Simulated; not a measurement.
SiH2Se2Cl2: results and run times by method

SiH2Se2Cl2 (SMILES Cl[SiH2][Se][Se]Cl) has 7 atoms, and is taken here as neutral and with spin multiplicity 1. A run at the r²SCAN-D4/def2-SVP level (128 basis functions) took 3.3 s, on 2 threads of an Arm Neoverse V1. Every run below took under ten seconds.

Neighbour distances include: Se–Se 2.29 Å, Se–Cl 2.15 Å, Si–Se 2.34 Å, Si–Cl 2.00 Å. Single points, run with an electronic-structure code. Each run used 2 threads of an Arm Neoverse V1.

Method     Basis                     Energy (hartree)  HOMO–LUMO gap (eV)  Wall time  Notes
r²SCAN-D4  def2-SVP (128 functions)  −6013.23235       2.97                3.3 s      no search from other starts
HF         STO-3G (65 functions)     −5943.15736       –                   0.52 s

No cost ratio is given, since the runs differ in settings.

The r²SCAN-D4/def2-SVP run was launched with:
    dft run input.yaml --threads 2 --pin off --max-ram 6090MiB --events-out events.jsonl --progress --plain --runs-dir runs

Times are wall-clock times, each measured once on a shared host, where other jobs can slow it. The times of the program are those of a development build of December 2026. Unless noted, its times include a search for a lower state from other starts. The results hold for the settings shown, and need not be converged.
